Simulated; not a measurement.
# What PBE and HSE06 cost for YI3

The system is a crystal of composition YI3. A run at the HSE06 level (8 atoms, 2×2×2 k mesh) took 48 s, on one NVIDIA H100 GPU and 2 threads of an AMD EPYC 7R13 (Zen 3). Every run below took under five minutes.

Cell: 8 atoms, space group R-3, edges of 8.175 Å, angles of 54.6°, 42.16 Å³ per atom. Single points with forces, stress and bands on a path, computed with an electronic-structure code. Settings: no spin polarisation.

| Method | Basis | k mesh | Gap (eV) | Pressure (GPa) | Largest force (eV/Å) | Wall time | Hardware | Notes |
| --- | --- | --- | --- | --- | --- | --- | --- | --- |
| PBE | PAW, 420 eV | 4×4×4 | 2.69 | 1.0 | 0.027 | 20 s | 2 threads, AMD EPYC 7R13 (Zen 3) |  |
| r²SCAN | PAW, 500 eV | 4×4×4 | 3.11 | 0.7 | 0.021 | 21 s | 2 threads, AMD EPYC 7R13 (Zen 3) |  |
| HSE06 | PAW, 420 eV | 2×2×2 | 3.66 | 0.6 | 0.106 | 48 s | 1 × NVIDIA H100 + 2 threads, AMD EPYC 7R13 (Zen 3) | also fields on a grid |
| PBE0 | PAW, 420 eV | 2×2×2 | 4.37 | 0.6 | 0.103 | 48 s | 1 × NVIDIA H100 + 2 threads, AMD EPYC 7R13 (Zen 3) | also fields on a grid |

No ratio to PBE is drawn for r²SCAN, HSE06 or PBE0, since the runs differ in hardware or settings.

Starting cell: 8 atoms, space group R-3, edges of 8.126 Å, angles of 54.5°, 41.30 Å³ per atom. Relaxation of cell and atoms, computed with an electronic-structure code. Further output: fields on a grid. Settings: plane waves to 500 eV with PAW; a 4×4×4 k mesh; no spin polarisation. r²SCAN+rVV10 took 2.2 min on 2 threads of an AMD EPYC 7R13 (Zen 3). Result: relaxed volume 42.16 Å³/atom, gap 3.09 eV.

The r²SCAN+rVV10 run was launched with `dft run input.yaml --threads 2 --pin off --max-ram 20275MiB --backend cpu --events-out ev --progress --plain --runs-dir out`.

Times are wall-clock times, each measured once on a host shared with other jobs, which makes it rough. Other jobs may have used the GPU too. The times of the program are those of a development build of December 2026. Gaps are read on the k mesh, which can miss the band edges. Results belong to these settings; their convergence is not shown here.
